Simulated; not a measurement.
# Al47O73 at 2 levels of theory: results, times and hardware

The system is a supercell of composition Al47O73. A run at the HSE06 level (120 atoms, 1×1×1 shifted k mesh) needed 54 s, on one NVIDIA GB200 GPU and 8 threads of an Arm Neoverse V2.

Cell: 120 atoms, edges of 9.548, 9.548 and 13.014 Å, angles of 90°, 90° and 120°, 8.56 Å³ per atom. Single point with forces, populations and analysis of states, computed with an electronic-structure code. Settings: plane waves to 420 eV with PAW; a 1×1×1 shifted k mesh; spin-polarised; symmetry off. HSE06 took 54 s on one NVIDIA GB200 GPU and 8 threads of an Arm Neoverse V2. Result: gap 1.56 eV, largest force 1.715 eV/Å, net moment 1.00 μB.

The forces show that the atoms are well away from equilibrium.

Starting cell: 120 atoms, edges of 9.548, 9.548 and 13.014 Å, angles of 90°, 90° and 120°, 8.56 Å³ per atom. Its atoms' positions may differ from those above. Relaxation of the atoms, computed with an electronic-structure code. Further output: populations. Settings: plane waves to 420 eV with PAW; a 1×1×1 shifted k mesh; spin-polarised; symmetry off. PBEsol took 32 s on one NVIDIA GB200 GPU and 8 threads of an Arm Neoverse V2. Result: gap 0.43 eV, net moment 1.00 μB.

The HSE06 run was launched with `dft run in.yaml --threads 8 --pin off --max-ram 118750MiB --runs-dir r --events-out ev --progress --plain --backend cuda --devices 0, --max-vram 170GiB`.

Each time is the wall time of a single run on a host shared with other jobs, which makes it rough. Other jobs may have used the GPU too. The program was a development build of December 2026, and later builds may differ in speed. With spin, its times can include a search for a lower state. Gaps lie between the cell's highest filled and lowest empty level on the k mesh. The 1×1×1 mesh is coarse, and a denser one would cost more. Some runs may not have reached the lowest state. Results belong to these settings; their convergence is not shown here.
